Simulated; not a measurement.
VPt at 2 levels of theory: results, times and hardware

The system is a crystal of composition VPt. A relaxation of cell and atoms at the r²SCAN level (2 atoms, 20×20×14 k mesh) took 7.6 min, on 1 thread of an Arm Neoverse V1.

Starting cell: 2 atoms, space group P4/mmm, edges of 2.694, 2.694 and 3.880 Å, angles of 90°, 14.08 Å³ per atom. Relaxations of cell and atoms, run with an electronic-structure code. Further output: populations. Settings: a 20×20×14 k mesh; spin-polarised.

Method  Basis        Relaxed volume (Å³/atom)  Gap (eV)  Wall time  Hardware                                             Notes
PBE     PAW, 420 eV  14.28                     none      5.9 min    1 thread, Intel Xeon Platinum 8259CL (Cascade Lake)
r²SCAN  PAW, 500 eV  14.00                     none      7.6 min    1 thread, Arm Neoverse V1                            also fields on a grid

No cost ratio is given, since the runs differ in hardware and settings.

The r²SCAN run was launched with:
    dft run input.yaml --threads 1 --pin off --max-ram 3072MiB --backend cpu --events-out ev --progress --plain --runs-dir out

Each time is the wall time of a single run on a shared host, where other jobs can slow it. The times of the program are those of a development build of December 2026. With spin, its times can include a search for a lower state. Some runs may not have reached the lowest state. Results belong to these settings; their convergence is not shown here.
